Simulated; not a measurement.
C2H3F2N: results and run times by method

C2H3F2N (SMILES NC=C(F)F) has 8 atoms, and is taken here as neutral and with spin multiplicity 1. A run at the CCSD(T)/def2-TZVPP level (197 basis functions) finished in 2.7 min, on 2 threads of an Intel Xeon at 2.5 GHz.

Neighbour distances include: C–F 1.32 to 1.33 Å, C–N 1.40 Å, C–C 1.32 Å, N–H 1.01 Å. Single points, computed with an electronic-structure code. Each run used 2 threads of an Intel Xeon at 2.5 GHz.

Method        Basis                       Energy (hartree)  Correlation energy (hartree)  HOMO–LUMO gap (eV)  Dipole (D)  Wall time  Notes
LDA           def2-TZVPP (197 functions)  −330.14718        –                             4.98                –           3.7 s
BLYP-D4       def2-TZVPP (197 functions)  −332.51435        –                             4.78                –           6.5 s
B97M-V        def2-TZVPP (197 functions)  −332.48128        –                             5.49                –           16 s
r²SCAN-D4     def2-TZVPP (197 functions)  −332.40672        –                             5.62                2.12        12 s       also forces
CAM-B3LYP-D4  def2-TZVPP (197 functions)  −332.45842        –                             9.23                –           7.5 s
HSE06-D4      def2-TZVPP (197 functions)  −332.20730        –                             6.31                –           7.5 s
PBE0-D4       def2-TZVPP (197 functions)  −332.22238        –                             7.09                –           7.0 s
B2PLYP        def2-TZVPP (197 functions)  −332.34550        –                             –                   –           14 s       5 frozen orbitals
MP2           def2-QZVPP (375 functions)  −332.02976        −1.10398                      –                   –           42 s       5 frozen orbitals
RPA@PBE       def2-TZVPP (197 functions)  −332.41974        −1.56738                      –                   –           11 s       5 frozen orbitals
CCSD(T)       def2-TZVPP (197 functions)  −331.98667        −1.07575                      –                   –           2.7 min    5 frozen orbitals

With matching settings and hardware, B2PLYP/def2-TZVPP took about 3.8 times as long as LDA/def2-TZVPP, RPA@PBE/def2-TZVPP about 2.9 times and CCSD(T)/def2-TZVPP about 43 times. No ratio to LDA/def2-TZVPP is drawn for r²SCAN-D4/def2-TZVPP or MP2/def2-QZVPP, since the runs differ in settings.

The CCSD(T)/def2-TZVPP run was launched with:
    dft run in.yaml --threads 2 --pin off --events-out ev --progress --plain --max-ram 4352MiB

Each time is the wall time of a single run on a shared host, where other jobs can slow it. The program was a development build of December 2026, and later builds may differ in speed. Unless noted, its times include a search for a lower state from other starts. Results belong to these settings; their convergence is not shown here.
